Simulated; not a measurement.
# AlGeNH5OF: results and run times by method

AlGeNH5OF has 10 atoms, and is taken here as neutral and with spin multiplicity 1. A run at the r²SCAN-D4/def2-SVP level (117 basis functions) finished in 2.3 s, on 2 threads of an Arm Neoverse V1.

Neighbour distances include: Ge–O 1.73 Å, Ge–N 2.05 Å, Al–F 1.66 Å, Al–N 2.00 Å. Single points, computed with an electronic-structure code. Each run used 2 threads of an Arm Neoverse V1.

| Method | Basis | Energy (hartree) | Wall time | Notes |
| --- | --- | --- | --- | --- |
| r²SCAN-D4 | def2-SVP (117 functions) | −2551.73439 | 2.3 s | no search from other starts |
| HF | STO-3G (47 functions) | −2519.36506 | 0.28 s |  |

No cost ratio is given, since the runs differ in settings.

The r²SCAN-D4/def2-SVP run was launched with `dft run input.yaml --threads 2 --pin off --max-ram 4350MiB --events-out events.jsonl --progress --plain --runs-dir runs`.

Each time is the wall time of a single run on a shared host, where other jobs can slow it. The program was a development build of December 2026, and later builds may differ in speed. Unless noted, its times include a search for a lower state from other starts. Results belong to these settings; their convergence is not shown here.
